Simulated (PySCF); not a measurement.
# What KT3 and WP04 cost for C10H10

C10H10 (SMILES CC#CCc1ccccc1) has 20 atoms, and is taken here as neutral and with spin multiplicity 1. An NMR calculation at the WP04/pcSseg-1 level (220 basis functions) needed 80 s in PySCF, on 1 thread of an Intel Xeon at 2.7 GHz. Every run below took under five minutes.

Neighbour distances: C–C 1.21 to 1.51 Å, C–H 1.09 to 1.10 Å. NMR calculations, computed with PySCF 2.14.0 (with in-house routines). Settings: pcSseg-1 (220 functions); density fitting. Hardware for each run: 1 thread of an Intel Xeon at 2.7 GHz.
- KT3: 87 s; mean C shielding 89.4 ppm, mean H shielding 26.54 ppm, HOMO–LUMO gap 4.81 eV
- WP04 (continuum solvent, chloroform; also field gradients and fields on a grid): 80 s; mean C shielding 71.9 ppm, mean H shielding 26.72 ppm, HOMO–LUMO gap 5.82 eV

No ratio is drawn from the two times, since the runs differ in settings.

Each time is the wall time of a single run on a shared host, where other jobs can slow it. The results hold for the settings shown, and need not be converged.
